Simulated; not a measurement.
How long does HSE06 take for Zn2SO?

The system is a crystal of composition Zn2SO. A run at the HSE06 level (4 atoms, 6×6×4 k mesh) finished in 3.4 min, on 2 threads of an Arm Neoverse N1. Every run below took under five minutes.

Cell: 4 atoms, space group P-4m2, edges of 3.555, 3.555 and 4.835 Å, angles of 90°, 15.28 Å³ per atom. Single points with forces and stress, run with an electronic-structure code. Settings: a 6×6×4 k mesh; no spin polarisation.

Method  Basis        Gap (eV)  Pressure (GPa)  Largest force (eV/Å)  Wall time  Hardware                    Notes
PBE     PAW, 420 eV  0.58      3.7             0.089                 2.3 s      4 threads, Arm Neoverse N1
r²SCAN  PAW, 500 eV  1.01      0.0             0.002                 4.5 s      2 threads, Arm Neoverse V2
HSE06   PAW, 420 eV  1.80      1.7             0.032                 3.4 min    2 threads, Arm Neoverse N1  also bands on a path
PBE0    PAW, 420 eV  2.47      1.5             0.022                 3.3 min    2 threads, Arm Neoverse N1  also bands on a path

No ratio to PBE is drawn for r²SCAN, HSE06 or PBE0, since the runs differ in hardware and settings. From PBE to HSE06 the gap goes from 0.58 to 1.80 eV.

Starting cell: 4 atoms, space group P-4m2, edges of 3.587, 3.587 and 4.934 Å, angles of 90°, 15.87 Å³ per atom. Relaxation of cell and atoms, computed with an electronic-structure code. Settings: plane waves to 500 eV with PAW; a 6×6×6 k mesh; no spin polarisation. r²SCAN took 57 s on 2 threads of an Arm Neoverse N1. Result: relaxed volume 15.28 Å³/atom, gap 1.01 eV.

The HSE06 run was launched with:
    dft run input.yaml --threads 2 --pin off --max-ram 2211MiB --backend cpu --events-out ev --progress --plain --runs-dir out

Times are wall-clock times, each measured once on a shared host, where other jobs can slow it. The program was a development build of December 2026, and later builds may differ in speed. Gaps are read on the k mesh, which can miss the band edges. The results hold for the settings shown, and need not be converged.
